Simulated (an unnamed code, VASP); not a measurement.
# The cost of calculations on Pt8Ge8

The system is a slab of composition Pt8Ge8. A relaxation of the atoms at the r²SCAN level (16 atoms, 10×8×1 k mesh) finished in 31 min in the unnamed code, on 4 threads of an Arm Neoverse V1.

Starting cell: 16 atoms, edges of 3.733, 6.121 and 24.809 Å, angles of 90°. Relaxation of the atoms, computed with the unnamed code. Further output: fields on a grid. Settings: plane waves to 500 eV with PAW (an earlier set); a 10×8×1 k mesh; no spin polarisation. r²SCAN took 31 min on 4 threads of an Arm Neoverse V1. Result: no gap.

Another structure of this composition: 16 atoms, edges of 3.720, 6.100 and 24.772 Å, angles of 90°. Single point with forces and stress, computed with VASP 6.6.1. Settings: plane waves to 410 eV with PAW (Ge_d, Pt); a 10×8×1 k mesh; no spin polarisation; PBE. Result: no gap, largest force 0.009 eV/Å.

The r²SCAN run was launched with `dft run input.yaml --threads 4 --pin off --max-ram 12288MiB --backend cpu --events-out ev --progress --plain --runs-dir out`.

Each time is the wall time of a single run on a shared host, where other jobs can slow it. The unnamed code was a development build of December 2026, and later builds may differ in speed. Results belong to these settings; their convergence is not shown here.
